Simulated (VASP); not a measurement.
# Ga3Al13As16: results and run times by method

The system is a periodic cell of composition Ga3Al13As16. A run at the HSE06 level (64 atoms, 1×1×1 k mesh) needed 7.6 min in VASP, on one NVIDIA H100 GPU and 4 MPI ranks on an AMD EPYC 7R13 (Zen 3).

Cell: 64 atoms, space group P1, edges of 11.345 Å, angles of 90°, 22.81 Å³ per atom. Single points with forces and stress, run with VASP 6.6.1. Settings: no spin polarisation.
- PBEsol (plane waves to 500 eV with PAW (Al, As, Ga_d); 1×1×1 shifted mesh; symmetry off): 68 min with 1 MPI rank on an Intel Xeon Platinum 8259CL (Cascade Lake); gap 1.85 eV, pressure 0.3 GPa, largest force 0.041 eV/Å
- HSE06 (plane waves to 400 eV with PAW (Al, As, Ga_d); 1×1×1 mesh; PRECFOCK = Fast): 7.6 min on one NVIDIA H100 GPU and 4 MPI ranks on an AMD EPYC 7R13 (Zen 3); gap 2.10 eV, pressure 0.4 GPa, largest force 0.085 eV/Å

No cost ratio is given, since the runs differ in hardware and settings. The time of HSE06 includes a first step with PBE, which took 94 s. A busy host probably lengthened the run of HSE06.

Each step of the HSE06 run was launched with `mpirun -np 4 vasp_gam > vasp.out`.

Times are wall-clock times, each measured once on a host shared with other jobs, which makes it rough. Other jobs may have used the GPU too. Gaps are read on the k mesh, which can miss the band edges. The results hold for the settings shown, and need not be converged.
